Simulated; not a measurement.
# How long does CCSD(T) take for Li4Cl4?

Li4Cl4 has 8 atoms, and is taken here with a charge of −1 and with spin multiplicity 2. A run at the CCSD(T)/def2-SVPD level (156 basis functions) finished in 2.1 min, on 4 threads of an Arm Neoverse V2, building on an earlier run. Every run below took under five minutes.

Neighbour distances: Li–Cl 2.26 to 2.44 Å, Li–Li 2.93 to 3.04 Å. Single points, run with an electronic-structure code. Settings: unrestricted; no search from other starts; started from an earlier run. Hardware for each run: 4 threads of an Arm Neoverse V2.

| Method | Basis | Energy (hartree) | Correlation energy (hartree) | Wall time | Notes |
| --- | --- | --- | --- | --- | --- |
| BLYP-D4 | def2-TZVPD (252 functions) | −1871.44683 | – | 7.0 s |  |
| PBE-D4 | def2-TZVPD (252 functions) | −1870.61438 | – | 7.5 s | also forces |
| r²SCAN-D4 | def2-TZVPD (252 functions) | −1871.32573 | – | 14 s |  |
| CAM-B3LYP-D4 | def2-TZVPD (252 functions) | −1871.48550 | – | 12 s |  |
| HSE06-D4 | def2-TZVPD (252 functions) | −1870.74849 | – | 13 s |  |
| PBE0-D4 | def2-TZVPD (252 functions) | −1870.78395 | – | 13 s |  |
| MP2 | def2-TZVPD (252 functions) | −1869.31454 | −0.93671 | 7.5 s | 20 frozen orbitals |
| CCSD(T) | def2-SVPD (156 functions) | −1868.49455 | −0.71499 | 2.1 min | 20 frozen orbitals |

No ratio to PBE-D4/def2-TZVPD is drawn for the higher levels, since the runs differ in settings. The highest filled level lies above zero in at least one run, where the extra charge is then held only by the finite basis.

The CCSD(T)/def2-SVPD run was launched with `dft run in.yaml --threads 4 --pin off --events-out ev --progress --plain --max-ram 4787MiB`.

Times are wall-clock times, each measured once on a host shared with other jobs, which makes it rough. The times of the program are those of a development build of December 2026. Results belong to these settings; their convergence is not shown here.
